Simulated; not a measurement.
What PBEsol and r²SCAN cost for InGeCl3

The system is a crystal of composition InGeCl3. A relaxation of cell and atoms at the r²SCAN+rVV10 level (10 atoms, 6×6×4 k mesh) took 37 s, on 4 threads of an Intel Xeon 6975P-C (Granite Rapids). Every run below took under a minute.

Starting cell: 10 atoms, space group P6_3/mmc, edges of 6.965, 6.965 and 6.429 Å, angles of 90°, 90° and 120°, 27.01 Å³ per atom. Relaxation of cell and atoms, computed with an electronic-structure code. Further output: fields on a grid. Settings: plane waves to 500 eV with PAW; a 6×6×4 k mesh; no spin polarisation. r²SCAN+rVV10 took 37 s on 4 threads of an Intel Xeon 6975P-C (Granite Rapids). Result: relaxed volume 27.38 Å³/atom, gap 2.48 eV.

Starting cell: 10 atoms, space group P6_3/mmc, edges of 7.633, 7.633 and 6.800 Å, angles of 90°, 90° and 120°, 34.31 Å³ per atom. Relaxation of cell and atoms, computed with an electronic-structure code. Settings: plane waves to 420 eV with PAW; a 6×6×6 k mesh; no spin polarisation. PBEsol took 27 s on 4 threads of an Intel Xeon 6975P-C (Granite Rapids). Result: relaxed volume 27.01 Å³/atom, gap 2.00 eV.

The r²SCAN+rVV10 run was launched with:
    dft run input.yaml --threads 4 --pin off --max-ram 4608MiB --backend cpu --events-out ev --progress --plain --runs-dir out

Times are wall-clock times, each measured once on a host shared with other jobs, which makes it rough. The program was a development build of December 2026, and later builds may differ in speed. Gaps are read on the k mesh, which can miss the band edges. The results hold for the settings shown, and need not be converged.
